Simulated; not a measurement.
# The cost of calculations on C7H7NS

C7H7NS (SMILES N=Cc1ccccc1S) has 16 atoms, and is taken here as neutral and with spin multiplicity 1. A run at the CCSD(T)/def2-SVP level (165 basis functions) finished in 2.0 min, on 2 threads of an Intel Xeon Platinum 8488C (Sapphire Rapids). Every run below took under five minutes.

Neighbour distances include: C–S 1.78 Å, C–N 1.28 Å, C–C 1.39 to 1.47 Å, S–H 1.35 Å. Single points, computed with an electronic-structure code. Each run used 2 threads of an Intel Xeon Platinum 8488C (Sapphire Rapids).
- PBE0 (def2-SVPD, 243 functions; also forces): 22 s; energy −723.02350 hartree, HOMO–LUMO gap 4.91 eV, dipole 1.95 D
- MP2 (def2-TZVPP, 388 functions; 13 frozen orbitals): 42 s; energy −722.71924 hartree, correlation energy −1.47984 hartree
- CCSD(T) (def2-SVP, 165 functions; 13 frozen orbitals): 2.0 min; energy −722.06266 hartree, correlation energy −1.31725 hartree

No ratio to PBE0/def2-SVPD is drawn for MP2/def2-TZVPP or CCSD(T)/def2-SVP, since the runs differ in settings.

Another geometry was used too. Neighbour distances include: C–S 1.77 Å, C–N 1.26 Å, C–C 1.38 to 1.46 Å, S–H 1.33 Å. Single point, computed with an electronic-structure code. Settings: def2-SVP (165 functions); no search from other starts. r²SCAN-D4 took 4.5 s on 2 threads of an Intel Xeon Platinum 8488C (Sapphire Rapids). Result: energy −723.30870 hartree, HOMO–LUMO gap 3.48 eV.

The CCSD(T)/def2-SVP run was launched with `dft run input.yaml --threads 2 --pin off --max-ram 5220MiB --events-out events.jsonl --progress --plain --runs-dir runs`.

Each time is the wall time of a single run on a host shared with other jobs, which makes it rough. The times of the program are those of a development build of December 2026. Unless noted, its times include a search for a lower state from other starts. Results belong to these settings; their convergence is not shown here.
